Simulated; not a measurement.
# How long does CCSD(T) take for C2H9BO2?

C2H9BO2 (SMILES CC(O)[BH2-][OH2+]) has 14 atoms, and is taken here as neutral and with spin multiplicity 1. A run at the CCSD(T)/def2-SVP level (115 basis functions) needed 5.4 s, on 2 threads of an Intel Xeon 6975P-C (Granite Rapids). Every run below took under ten seconds.

Neighbour distances include: C–O 1.45 Å, B–O 1.64 Å, C–C 1.52 Å, B–C 1.63 Å. Single points, run with an electronic-structure code. Each one ran with 2 threads of an Intel Xeon 6975P-C (Granite Rapids).

| Method | Basis | Energy (hartree) | Correlation energy (hartree) | Wall time | Notes |
| --- | --- | --- | --- | --- | --- |
| MP2 | def2-TZVPP (281 functions) | −256.44819 | −0.97897 | 4.8 s | 5 frozen orbitals |
| CCSD(T) | def2-SVP (115 functions) | −256.02872 | −0.85813 | 5.4 s | 5 frozen orbitals |

No ratio is drawn from the two times, since the runs differ in settings.

Another geometry was used too. Neighbour distances include: C–O 1.45 Å, B–O 1.64 Å, C–C 1.53 Å, B–C 1.65 Å. Single point, run with an electronic-structure code. Settings: def2-SVP (115 functions); no search from other starts. r²SCAN-D4 took 1.0 s on 2 threads of an Intel Xeon 6975P-C (Granite Rapids). Result: energy −256.57331 hartree, HOMO–LUMO gap 6.74 eV.

The CCSD(T)/def2-SVP run was launched with `dft run input.yaml --threads 2 --pin off --max-ram 5220MiB --events-out events.jsonl --progress --plain --runs-dir runs`.

Each time is the wall time of a single run on a shared host, where other jobs can slow it. The times of the program are those of a development build of December 2026. Unless noted, its times include a search for a lower state from other starts. The results hold for the settings shown, and need not be converged.
